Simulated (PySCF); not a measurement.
# Timings for C9H7FOSe: PBE and PBE0

C9H7FOSe (SMILES FCc1cc([SeH])c2occc2c1) has 19 atoms, and is taken here as neutral and with spin multiplicity 1. An NMR calculation at the PBE0/6-31G* level (200 basis functions) took 44 s in PySCF, on 1 thread of an Arm Neoverse V1.

Neighbour distances include: C–Se 1.91 Å, C–F 1.38 Å, C–O 1.35 Å, C–C 1.35 to 1.50 Å. NMR calculation, run with PySCF 2.14.0 (with in-house routines). Settings: 6-31G* (200 functions); density fitting. PBE0 took 44 s on 1 thread of an Arm Neoverse V1. Result: mean C shielding 76.9 ppm, mean H shielding 26.05 ppm, HOMO–LUMO gap 5.47 eV.

Another geometry was used too. Neighbour distances include: C–Se 1.88 Å, C–F 1.37 Å, C–O 1.36 Å, C–C 1.35 to 1.51 Å. Single point, computed with PySCF 2.14.0 (with in-house routines). Settings: 6-31G* (200 functions); density fitting. PBE took 49 s on 1 thread of an Arm Neoverse V1. Result: energy −2922.48559 hartree, HOMO–LUMO gap 3.59 eV, dipole 2.92 D.

Times are wall-clock times, each measured once on a host shared with other jobs, which makes it rough. The results hold for the settings shown, and need not be converged.
